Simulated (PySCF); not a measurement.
# How long does ωB97X take for C3H7N?

C3H7N (SMILES CC1C[NH+]1) has 11 atoms, and is taken here with a charge of +1 and with spin multiplicity 2. A run at the ωB97X-D3(BJ)/ma-def2-TZVP level (182 basis functions) took 16 s in PySCF, on 1 thread of an Arm Neoverse V1.

Neighbour distances: C–N 1.39 to 1.40 Å, C–C 1.48 to 1.60 Å, N–H 1.03 Å, C–H 1.10 Å. Single points, run with PySCF 2.14.0 (with in-house routines). Settings: unrestricted; density fitting. Each one ran with 1 thread of an Arm Neoverse V1.

| Method | Basis | Energy (hartree) | Wall time | Notes |
| --- | --- | --- | --- | --- |
| TPSS-D3(BJ) | aug-pcseg-1 (155 functions) | −172.93827 | 37 s |  |
| ωB97X-D3(BJ) | ma-def2-TZVP (182 functions) | −173.16250 | 16 s | continuum solvent, acetonitrile |

No cost ratio is given, since the runs differ in settings.

Each time is the wall time of a single run on a shared host, where other jobs can slow it. Results belong to these settings; their convergence is not shown here.
